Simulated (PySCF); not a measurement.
# The cost of calculations on CH4GeO2

CH4GeO2 (SMILES [C-]#[O+].[OH][GeH3]) has 8 atoms, and is taken here as neutral and with spin multiplicity 1. An NMR calculation at the PBE0/pcSseg-2 level (227 basis functions) needed 28 s in PySCF, on 1 thread of an Intel Xeon 6975P-C (Granite Rapids). Every run below took under a minute.

Neighbour distances: Ge–O 1.80 Å, C–O 1.13 Å, Ge–H 1.53 to 1.54 Å, O–H 0.96 Å. No bond of normal length joins GeH4O and CO, which come within 3.13 Å. TDDFT calculation with polarisability, run with PySCF 2.14.0 (with in-house routines). Settings: def2-SVPD (136 functions); density fitting. CAM-B3LYP (6 singlets and 2 triplets) took 14 s on 1 thread of an Intel Xeon 6975P-C (Granite Rapids). Result: lowest singlet excitation 6.82 eV, HOMO–LUMO gap 10.54 eV.

The geometry is the same as above. NMR calculation with field gradients, computed with PySCF 2.14.0 (with in-house routines). Settings: pcSseg-2 (227 functions); density fitting. PBE0 took 28 s on 1 thread of an Intel Xeon 6975P-C (Granite Rapids). Result: mean C shielding −21.7 ppm, mean H shielding 27.51 ppm, HOMO–LUMO gap 8.09 eV.

Times are wall-clock times, each measured once on a host shared with other jobs, which makes it rough. Results belong to these settings; their convergence is not shown here.
